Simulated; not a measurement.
# The cost of calculations on Ga7Sb7H20

Ga7Sb7H20 has 34 atoms, and is taken here with a charge of +1 and with spin multiplicity 2. A run at the PBE-QIDH/def2-SVP level (506 basis functions) took 36 s, on one NVIDIA H100 GPU and 2 threads of an AMD EPYC 7R13 (Zen 3), building on an earlier run. Every run below took under a minute.

Neighbour distances: Ga–Sb 2.65 to 2.75 Å, Sb–H 1.72 Å, Ga–H 1.57 to 1.58 Å. Single points, run with an electronic-structure code. Settings: def2-SVP (506 functions); unrestricted; no search from other starts; density fitting; core potential. Each one ran with one NVIDIA H100 GPU and 2 threads of an AMD EPYC 7R13 (Zen 3).

| Method | Energy (hartree) | Wall time | Notes |
| --- | --- | --- | --- |
| PBE-D4 | −15163.92889 | 31 s | started from an earlier run |
| PBE0-D4 | −15164.31259 | 27 s |  |
| PBE-QIDH | −15159.84633 | 36 s | 91 frozen orbitals; started from an earlier run |

No ratio to PBE-D4 is drawn for PBE0-D4 or PBE-QIDH, because of different settings or a start from an earlier run. A busy host probably lengthened the runs of PBE-D4 and PBE0-D4.

The PBE-QIDH run was launched with `dft run in.yaml --threads 2 --pin off --events-out ev --progress --plain --max-ram 32768MiB --backend cuda --devices 0, --max-vram 18GiB`.

Times are wall-clock times, each measured once on a shared host, where other jobs can slow it. Other jobs may have used the GPU too. The program was a development build of December 2026, and later builds may differ in speed. Results belong to these settings; their convergence is not shown here.
